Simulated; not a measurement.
How long does CCSD(T) take for BSiNH2?

BSiNH2 has 5 atoms, and is taken here as neutral and with spin multiplicity 1. A run at the CCSD(T)/def2-TZVPP level (132 basis functions) needed 7.0 s, on 2 threads of an Arm Neoverse V2. Every run below took under ten seconds.

Neighbour distances: B–Si 1.85 Å, B–N 1.27 Å, Si–H 1.48 Å. Single points, computed with an electronic-structure code. Settings: def2-TZVPP (132 functions). Hardware for each run: 2 threads of an Arm Neoverse V2.

Method     Energy (hartree)  Correlation energy (hartree)  HOMO–LUMO gap (eV)  Wall time  Notes
PBE-D4     −369.96436        –                             –                   0.95 s
r²SCAN-D4  −370.13406        –                             –                   1.6 s
B3LYP-D4   −370.24403        –                             –                   1.1 s
PBE0-D4    −369.98157        –                             3.15                1.0 s
ωB97M-V    −370.15121        –                             –                   3.6 s
CCSD(T)    −369.58988        −0.46476                      –                   7.0 s      7 frozen orbitals

At the same numerical settings on the same kind of machine, ωB97M-V took about 2.2 times as long as r²SCAN-D4, and CCSD(T) about 4.2 times.

The CCSD(T) run was launched with:
    dft run in.yaml --threads 2 --pin off --events-out ev --progress --plain --max-ram 4352MiB

Times are wall-clock times, each measured once on a shared host, where other jobs can slow it. The program was a development build of December 2026, and later builds may differ in speed. Unless noted, its times include a search for a lower state from other starts. The results hold for the settings shown, and need not be converged.
